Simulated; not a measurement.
# BaSrMn2O6 at 3 levels of theory: results, times and hardware

The system is a crystal of composition BaSrMn2O6. A run at the r²SCAN level (10 atoms, 4×6×6 k mesh) needed 14 s, on 4 threads of an Intel Xeon 6975P-C (Granite Rapids). Every run below took under a minute.

Cell: 10 atoms, space group P-6m2, edges of 4.825, 5.658 and 5.658 Å, angles of 120°, 90° and 90°, 13.38 Å³ per atom. Single points with forces, stress and populations, computed with an electronic-structure code. Settings: a 4×6×6 k mesh; spin-polarised. Each one ran with 4 threads of an Intel Xeon 6975P-C (Granite Rapids).
- PBE (plane waves to 420 eV with PAW): 6.5 s; gap 0.16 eV, pressure 4.4 GPa, largest force 0.953 eV/Å, net moment 5.99 μB
- PBEsol+U (plane waves to 420 eV with PAW; U = 3.9 eV on Mn): 7.4 s; gap 1.63 eV, pressure 0.9 GPa, largest force 0.768 eV/Å, net moment 6.00 μB
- r²SCAN (plane waves to 500 eV with PAW): 14 s; gap 1.19 eV, pressure 0.8 GPa, largest force 0.619 eV/Å, net moment 6.00 μB

No ratio to PBE is drawn for r²SCAN, since the runs differ in settings. The forces show that the atoms are well away from equilibrium.

The r²SCAN run was launched with `dft run input.yaml --threads 4 --pin off --max-ram 10240MiB --backend cpu --events-out ev --progress --plain --runs-dir out`.

Times are wall-clock times, each measured once on a host shared with other jobs, which makes it rough. The times of the program are those of a development build of December 2026. Gaps are read on the k mesh, which can miss the band edges. Some runs may not have reached the lowest state. The results hold for the settings shown, and need not be converged.
